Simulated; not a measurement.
# The cost of calculations on Cs8Pb7Br24

The system is a supercell of composition Cs8Pb7Br24 with a charge of −2 per cell. A run at the HSE06 level (39 atoms, 1×1×1 shifted k mesh) finished in 13 s, on one NVIDIA GB200 GPU and 8 threads of an Arm Neoverse V2. Every run below took under a minute.

Cell: 39 atoms, edges of 11.763 Å, angles of 90°, 41.74 Å³ per atom. Single point with forces, populations and analysis of states, run with an electronic-structure code. Settings: plane waves to 420 eV with PAW; a 1×1×1 shifted k mesh; no spin polarisation; symmetry off. HSE06 took 13 s on one NVIDIA GB200 GPU and 8 threads of an Arm Neoverse V2. Result: gap 3.99 eV, largest force 0.057 eV/Å.

Starting cell: 39 atoms, edges of 11.763 Å, angles of 90°, 41.74 Å³ per atom. Its atoms' positions may differ from those above. Relaxation of the atoms, run with an electronic-structure code. Further output: populations. Settings: plane waves to 420 eV with PAW; a 1×1×1 shifted k mesh; no spin polarisation; symmetry off. PBEsol took 32 s on one NVIDIA H100 GPU and 2 threads of an AMD EPYC 7R13 (Zen 3). Result: gap 3.16 eV.

A busy host probably lengthened the run of PBEsol.

The HSE06 run was launched with `dft run in.yaml --threads 8 --pin off --max-ram 118750MiB --runs-dir r --events-out ev --progress --plain --backend cuda --devices 0, --max-vram 170GiB`.

Each time is the wall time of a single run on a shared host, where other jobs can slow it. Other jobs may have used the GPU too. The times of the program are those of a development build of December 2026. Gaps lie between the cell's highest filled and lowest empty level on the k mesh. The results hold for the settings shown, and need not be converged.
